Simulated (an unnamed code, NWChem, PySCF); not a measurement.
# C3H4N2O: results and run times by method

C3H4N2O (SMILES NC1=NC=C1O) has 10 atoms, and is taken here as neutral and with spin multiplicity 1. A run at the CCSD(T)/def2-TZVPP level (242 basis functions) needed 2.2 min in the unnamed code, on 4 threads of an Arm Neoverse V2.

Neighbour distances include: C–O 1.34 Å, C–N 1.29 to 1.54 Å, C–C 1.33 to 1.52 Å, O–H 0.96 Å. Single points, computed with the unnamed code. Hardware for each run: 4 threads of an Arm Neoverse V2.

| Method | Basis | Energy (hartree) | Correlation energy (hartree) | HOMO–LUMO gap (eV) | Dipole (D) | Wall time | Notes |
| --- | --- | --- | --- | --- | --- | --- | --- |
| LDA | def2-TZVPP (242 functions) | −298.98977 | – | 2.15 | – | 1.1 s |  |
| BLYP-D4 | def2-TZVPP (242 functions) | −301.39260 | – | 2.20 | – | 1.6 s |  |
| B97M-V | def2-TZVPP (242 functions) | −301.41685 | – | 2.59 | – | 7.0 s |  |
| r²SCAN-D4 | def2-TZVPP (242 functions) | −301.29275 | – | 2.45 | 3.12 | 3.6 s | also forces |
| HSE06-D4 | def2-TZVPP (242 functions) | −301.10583 | – | 3.51 | – | 2.2 s |  |
| PBE0-D4 | def2-TZVPP (242 functions) | −301.12111 | – | 4.30 | – | 2.0 s |  |
| ωB97X-V | def2-TZVPP (242 functions) | −301.35951 | – | 8.91 | – | 5.5 s |  |
| PBE-QIDH | def2-TZVPP (242 functions) | −301.06101 | – | – | – | 4.5 s | 6 frozen orbitals |
| MP2 | def2-QZVPP (462 functions) | −300.88200 | −1.18393 | – | – | 19 s | 6 frozen orbitals |
| RPA@PBE | def2-TZVPP (242 functions) | −301.33298 | −1.71553 | – | – | 4.7 s | 6 frozen orbitals |
| CCSD(T) | def2-TZVPP (242 functions) | −300.86161 | −1.17711 | – | – | 2.2 min | 6 frozen orbitals |

At the same numerical settings on the same kind of machine, PBE-QIDH/def2-TZVPP took about 4.2 times as long as LDA/def2-TZVPP, RPA@PBE/def2-TZVPP about 4.4 times and CCSD(T)/def2-TZVPP about 130 times. No ratio to LDA/def2-TZVPP is drawn for r²SCAN-D4/def2-TZVPP or MP2/def2-QZVPP, since the runs differ in settings.

The geometry is the same as above. Single points, computed with PySCF 2.14.0. Each run used 1 thread of an Arm Neoverse V2.

| Method | Basis | Energy (hartree) | Correlation energy (hartree) | HOMO–LUMO gap (eV) | Dipole (D) | Notes |
| --- | --- | --- | --- | --- | --- | --- |
| r²SCAN | def2-SVPD (155 functions) | −300.96173 | – | 2.45 | 3.06 | also forces |
| HF | def2-SVP (104 functions) | −299.32936 | – | 10.89 | 3.12 | also forces |
| B3LYP | 6-31G* (92 functions) | −301.30862 | – | 3.95 | 3.05 | also forces |
| B2PLYP | def2-SVP (104 functions) | −300.80458 | – | – | – | 6 frozen orbitals |
| MP2 | 6-31G* (92 functions) | −300.41547 | −0.86726 | – | – | 6 frozen orbitals; also forces |
| CCSD(T) | 6-31+G* (116 functions) | −300.50657 | −0.94512 | – | – | 6 frozen orbitals |

The geometry is the same as above. Single points, computed with NWChem 7.3.0.

| Method | Basis | Energy (hartree) | Correlation energy (hartree) | HOMO–LUMO gap (eV) | Dipole (D) | Hardware | Notes |
| --- | --- | --- | --- | --- | --- | --- | --- |
| r²SCAN | def2-SVPD (155 functions) | −300.96172 | – | 2.45 | 3.06 | 1 thread, Intel Xeon Platinum 8488C (Sapphire Rapids) | also forces |
| HF | def2-SVP (104 functions) | −299.32936 | – | 10.89 | 3.12 | 1 thread, AMD EPYC 7B13 (Zen 3) | also forces |
| B3LYP | 6-31G* (98 functions) | −301.31484 | – | 3.95 | 3.04 | 1 thread, AMD EPYC 7R43 (Zen 3) | Cartesian functions; also forces |
| B2PLYP | def2-SVP (104 functions) | −300.80457 | – | – | – | 1 thread, AMD EPYC 7B13 (Zen 3) | 6 frozen orbitals |
| MP2 | 6-31G* (92 functions) | −300.41547 | −0.86726 | – | – | 1 thread, AMD EPYC 7B13 (Zen 3) | 6 frozen orbitals; also forces |

No ratio to r²SCAN/def2-SVPD is drawn for B3LYP/6-31G*, B2PLYP/def2-SVP or MP2/6-31G*, since the runs differ in hardware and settings.

The CCSD(T)/def2-TZVPP run was launched with `dft run in.yaml --threads 4 --pin off --events-out ev --progress --plain --max-ram 10444MiB`.

Times are wall-clock times, each measured once on a host shared with other jobs, which makes it rough. The times of the unnamed code are those of a development build of December 2026. Unless noted, its times include a search for a lower state from other starts. Results belong to these settings; their convergence is not shown here.
